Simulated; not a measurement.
# What HF and r²SCAN cost for BGeSiF2

BGeSiF2 (SMILES FB=[Si]=[Ge][F]) has 5 atoms, and is taken here as neutral and with spin multiplicity 2. A run at the r²SCAN-D4/def2-SVP level (92 basis functions) finished in 4.8 s, on 2 threads of an Arm Neoverse V2. Every run below took under ten seconds.

Neighbour distances: Ge–Si 2.40 Å, Ge–F 1.86 Å, B–Si 1.84 Å, B–F 1.31 Å. Single points, run with an electronic-structure code. Settings: unrestricted. Each one ran with 2 threads of an Arm Neoverse V2.

| Method | Basis | Energy (hartree) | Wall time | Notes |
| --- | --- | --- | --- | --- |
| r²SCAN-D4 | def2-SVP (92 functions) | −2590.35194 | 4.8 s | no search from other starts |
| HF | STO-3G (42 functions) | −2557.68853 | 3.6 s |  |

No ratio is drawn from the two times, since the runs differ in settings. ⟨S²⟩ of the unrestricted determinant reaches 1.26, against 0.75 for a pure spin state.

The r²SCAN-D4/def2-SVP run was launched with `dft run input.yaml --threads 2 --pin off --max-ram 4350MiB --events-out events.jsonl --progress --plain --runs-dir runs`.

Each time is the wall time of a single run on a host shared with other jobs, which makes it rough. The times of the program are those of a development build of December 2026. Unless noted, its times include a search for a lower state from other starts. Results belong to these settings; their convergence is not shown here.
